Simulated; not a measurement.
# How long does CCSD(T) take for Be2Cl4?

Be2Cl4 has 6 atoms, and is taken here with a charge of −1 and with spin multiplicity 2. A run at the CCSD(T)/def2-SVPD level (132 basis functions) took 50 s, on 4 threads of an Arm Neoverse V1, building on an earlier run.

Neighbour distances: Be–Cl 1.95 to 2.29 Å. Single points, run with an electronic-structure code. Settings: unrestricted; no search from other starts; started from an earlier run. Hardware for each run: 4 threads of an Arm Neoverse V1.

| Method | Basis | Energy (hartree) | Correlation energy (hartree) | Wall time | Notes |
| --- | --- | --- | --- | --- | --- |
| PBE-D4 | def2-TZVPD (228 functions) | −1869.88559 | – | 4.9 s | also forces |
| revPBE-D4 | def2-TZVPD (228 functions) | −1870.36512 | – | 4.4 s |  |
| r²SCAN-D4 | def2-TZVPD (228 functions) | −1870.56343 | – | 11 s |  |
| B3LYP-D4 | def2-TZVPD (228 functions) | −1870.78044 | – | 8.5 s |  |
| PBE0-D4 | def2-TZVPD (228 functions) | −1870.04646 | – | 8.5 s |  |
| ωB97M-V | def2-TZVPD (228 functions) | −1870.59581 | – | 22 s |  |
| MP2 | def2-TZVPD (228 functions) | −1868.56624 | −0.89692 | 5.5 s | 20 frozen orbitals |
| CCSD(T) | def2-SVPD (132 functions) | −1867.75412 | −0.71843 | 50 s | 20 frozen orbitals |

No ratio to PBE-D4/def2-TZVPD is drawn for the higher levels, since the runs differ in settings.

The CCSD(T)/def2-SVPD run was launched with `dft run in.yaml --threads 4 --pin off --events-out ev --progress --plain --max-ram 4787MiB`.

Times are wall-clock times, each measured once on a shared host, where other jobs can slow it. The program was a development build of December 2026, and later builds may differ in speed. Results belong to these settings; their convergence is not shown here.
